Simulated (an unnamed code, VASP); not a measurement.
How long does r²SCAN take for BaInBr5?

The system is a crystal of composition BaInBr5. A relaxation of cell and atoms at the r²SCAN+rVV10 level (7 atoms, 6×6×6 k mesh) needed 2.6 min in the unnamed code, on 4 threads of an Arm Neoverse V1.

Starting cell: 7 atoms, space group Immm, edges of 8.120 Å, angles of 138.9°, 107.4° and 87°, 46.15 Å³ per atom. Relaxation of cell and atoms, run with the unnamed code. Further output: fields on a grid. Settings: plane waves to 500 eV with PAW; a 6×6×6 k mesh; no spin polarisation. r²SCAN+rVV10 took 2.6 min on 4 threads of an Arm Neoverse V1. Result: relaxed volume 46.25 Å³/atom, gap 1.09 eV.

The cell is the same as at the start above. Single point with forces and stress, run with VASP 6.6.1. Settings: plane waves to 500 eV with PAW (Ba_sv, Br, In_d); a 6×6×6 k mesh; no spin polarisation; PBEsol. Result: gap 0.70 eV, pressure 0.3 GPa, largest force 0.057 eV/Å.

The r²SCAN+rVV10 run was launched with:
    dft run input.yaml --threads 4 --pin off --max-ram 4608MiB --backend cpu --events-out ev --progress --plain --runs-dir out

Times are wall-clock times, each measured once on a shared host, where other jobs can slow it. The times of the unnamed code are those of a development build of December 2026. Gaps are read on the k mesh, which can miss the band edges. The results hold for the settings shown, and need not be converged.
